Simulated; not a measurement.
# CaBi2O4 at 2 levels of theory: results, times and hardware

The system is a crystal of composition CaBi2O4. A run at the r²SCAN level (14 atoms, 6×6×2 k mesh) took 3.2 min, on 1 thread of an Arm Neoverse N1.

Starting cell: 14 atoms, space group C2/m, edges of 7.364, 7.364 and 11.183 Å, angles of 117.1°, 117.1° and 27.7°, 17.78 Å³ per atom. Relaxation of the atoms, computed with an electronic-structure code. Further output: populations, fields on a grid and field gradients. Settings: plane waves to 420 eV with PAW; a 6×6×2 k mesh; no spin polarisation. PBE took 9.1 min on 1 thread of an Arm Neoverse N1. Result: gap 1.85 eV.

Cell: 14 atoms, space group C2/m, edges of 7.364, 7.364 and 11.183 Å, angles of 117.1°, 117.1° and 27.7°, 17.78 Å³ per atom. Single point with forces, stress, populations and field gradients, run with an electronic-structure code. Settings: plane waves to 500 eV with PAW; a 6×6×2 k mesh; no spin polarisation. r²SCAN took 3.2 min on 1 thread of an Arm Neoverse N1. Result: gap 2.16 eV, pressure −2.2 GPa, largest force 0.379 eV/Å.

The r²SCAN run was launched with `dft run input.yaml --threads 1 --pin off --max-ram 3072MiB --backend cpu --events-out ev --progress --plain --runs-dir out`.

Each time is the wall time of a single run on a host shared with other jobs, which makes it rough. The program was a development build of December 2026, and later builds may differ in speed. Gaps are read on the k mesh, which can miss the band edges. The results hold for the settings shown, and need not be converged.
